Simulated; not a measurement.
# Ge2P: results and run times by method

Ge2P has 3 atoms, and is taken here as neutral and with spin multiplicity 4, which need not be its ground state. A run at the CCSDT(Q)/cc-pVTZ level (120 basis functions) took 94 s, on one NVIDIA H100 GPU and 2 threads of an AMD EPYC 7R13 (Zen 3). Every run below took under five minutes.

Neighbour distances: Ge–P 2.17 Å. Single points, computed with an electronic-structure code. Settings: cc-pVTZ (120 functions); unrestricted.

| Method | Energy (hartree) | Correlation energy (hartree) | Wall time | Hardware | Notes |
| --- | --- | --- | --- | --- | --- |
| PBE | −4494.56063 | – | 18 s | 1 × NVIDIA H100 + 2 threads, AMD EPYC 7R13 (Zen 3) |  |
| B97M-V | −4494.46250 | – | 52 s | 1 × NVIDIA H100 + 2 threads, AMD EPYC 7R13 (Zen 3) |  |
| r²SCAN | −4495.29235 | – | 50 s | 1 × NVIDIA H100 + 2 threads, AMD EPYC 7R13 (Zen 3) |  |
| HF | −4491.48299 | – | 65 s | 1 thread, AMD EPYC 7R13 (Zen 3) |  |
| B3LYP | −4495.44504 | – | 28 s | 1 × NVIDIA H100 + 2 threads, AMD EPYC 7R13 (Zen 3) |  |
| PBE0 | −4494.68435 | – | 39 s | 1 × NVIDIA H100 + 2 threads, AMD EPYC 7R13 (Zen 3) |  |
| ωB97M-V | −4495.08424 | – | 19 s | 1 × NVIDIA H100 + 2 threads, AMD EPYC 7R13 (Zen 3) |  |
| B2PLYP | −4494.38525 | – | 35 s | 1 × NVIDIA H100 + 2 threads, AMD EPYC 7R13 (Zen 3) | 33 frozen orbitals |
| RPA@PBE | −4491.94732 | −0.54038 | 40 s | 1 × NVIDIA H100 + 2 threads, AMD EPYC 7R13 (Zen 3) | 33 frozen orbitals |
| CCSD(T) | −4491.80745 | −0.32755 | 38 s | 1 × NVIDIA H100 + 2 threads, AMD EPYC 7R13 (Zen 3) | 33 frozen orbitals |
| CCSDT(Q) | −4491.81264 | −0.33274 | 94 s | 1 × NVIDIA H100 + 2 threads, AMD EPYC 7R13 (Zen 3) | 33 frozen orbitals |

No ratio to PBE is drawn for the higher levels, because of searches for a lower state. Some correlated runs don't start from the lowest Hartree–Fock determinant. ⟨S²⟩ of the unrestricted determinant reaches 4.12, against 3.75 for a pure spin state. CCSDT(Q) lies 5.19 millihartree below CCSD(T). The T1 diagnostic reaches 0.067, so coupled cluster is less dependable here than usual.

The CCSDT(Q) run was launched with `dft run in.yaml --threads 2 --pin off --events-out ev --progress --plain --max-ram 24576MiB --backend cuda --devices 0, --max-vram 18GiB`.

Each time is the wall time of a single run on a shared host, where other jobs can slow it. Other jobs may have used the GPU too. The times of the program are those of a development build of December 2026. Unless noted, its times include a search for a lower state from other starts. Results belong to these settings; their convergence is not shown here.
